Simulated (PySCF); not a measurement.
# C5H12O3: results and run times by method

C5H12O3 (SMILES COCC(OC)OC) has 20 atoms, and is taken here as neutral and with spin multiplicity 1. An NMR calculation at the PBE0/pcSseg-1 level (196 basis functions) finished in 29 s in PySCF, on 1 thread of an Arm Neoverse V1. Every run below took under a minute.

Neighbour distances: C–O 1.40 to 1.42 Å, C–C 1.55 Å, C–H 1.09 to 1.10 Å. NMR calculations, computed with PySCF 2.14.0 (with in-house routines). Settings: density fitting. Each one ran with 1 thread of an Arm Neoverse V1.
- PBE0 (pcSseg-1, 196 functions; also field gradients): 29 s; mean C shielding 118.8 ppm, mean H shielding 28.06 ppm, HOMO–LUMO gap 8.69 eV
- X3LYP (6-31G, 96 functions): 11 s; mean C shielding 132.5 ppm, mean H shielding 29.27 ppm, HOMO–LUMO gap 9.09 eV

No ratio is drawn from the two times, since the runs differ in settings.

Each time is the wall time of a single run on a shared host, where other jobs can slow it. The results hold for the settings shown, and need not be converged.
